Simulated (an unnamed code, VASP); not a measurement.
# How long does r²SCAN take for Mg12OF23?

The system is a supercell of composition Mg12OF23 with a charge of −1 per cell. A run at the r²SCAN level (36 atoms, 3×3×2 k mesh) finished in 26 min in VASP, with 1 MPI rank on an Intel Xeon Platinum 8488C (Sapphire Rapids).

Starting cell: 36 atoms, edges of 6.541, 6.541 and 9.156 Å, angles of 90°, 10.88 Å³ per atom. Relaxation of the atoms, run with the unnamed code. Further output: populations and field gradients. Settings: plane waves to 420 eV with PAW; a 3×3×2 k mesh; no spin polarisation; PBE. Result: gap 3.55 eV.

Cell: 36 atoms, edges of 6.541, 6.541 and 9.156 Å, angles of 90°, 10.88 Å³ per atom. Its atoms' positions may differ from those above. Single point with forces, stress and field gradients, run with VASP 6.6.1. Settings: plane waves to 580 eV with PAW (F, Mg, O); a 3×3×2 k mesh; no spin polarisation. r²SCAN took 26 min with 1 MPI rank on an Intel Xeon Platinum 8488C (Sapphire Rapids). Result: largest force 0.051 eV/Å.

The time of r²SCAN includes a first step with PBE, which took 9.0 min. A busy host probably lengthened the run of r²SCAN.

Each step of the r²SCAN run was launched with `mpirun -np 1 vasp_std > vasp.out`.

Each time is the wall time of a single run on a shared host, where other jobs can slow it. Gaps lie between the cell's highest filled and lowest empty level on the k mesh. The results hold for the settings shown, and need not be converged.
